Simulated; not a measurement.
# The cost of calculations on LiCd16Se16

The system is a supercell of composition LiCd16Se16. A run at the HSE06 level (33 atoms, 1×1×1 shifted k mesh) took 71 s, on one NVIDIA H100 GPU and 2 threads of an AMD EPYC 7R13 (Zen 3), building on an earlier run. Every run below took under five minutes.

Cell: 33 atoms, edges of 8.680, 8.680 and 14.156 Å, angles of 90°, 90° and 120°, 27.99 Å³ per atom. Single points with forces, run with an electronic-structure code. Settings: a 1×1×1 shifted k mesh; spin-polarised; total moment held. Each run used one NVIDIA H100 GPU and 2 threads of an AMD EPYC 7R13 (Zen 3).
- PBE (plane waves to 550 eV with PAW (an earlier set)): 3.7 s; gap 0.06 eV, largest force 0.016 eV/Å, net moment 1.00 μB
- r²SCAN (plane waves to 500 eV with PAW (an earlier set)): 7.1 s; gap 0.10 eV, largest force 0.051 eV/Å, net moment 1.00 μB
- HSE06 (plane waves to 420 eV with PAW (an earlier set); started from an earlier run; also populations, field gradients and analysis of states): 71 s; largest force 0.069 eV/Å

No ratio to PBE is drawn for r²SCAN or HSE06, since the runs differ in settings. At one k point in this cell, the results of HSE06 may be off.

Each time is the wall time of a single run on a shared host, where other jobs can slow it. Other jobs may have used the GPU too. The program was a development build of December 2026, and later builds may differ in speed. With spin, its times can include a search for a lower state. Gaps lie between the cell's highest filled and lowest empty level on the k mesh. The 1×1×1 mesh is coarse, and a denser one would cost more. Results belong to these settings; their convergence is not shown here.
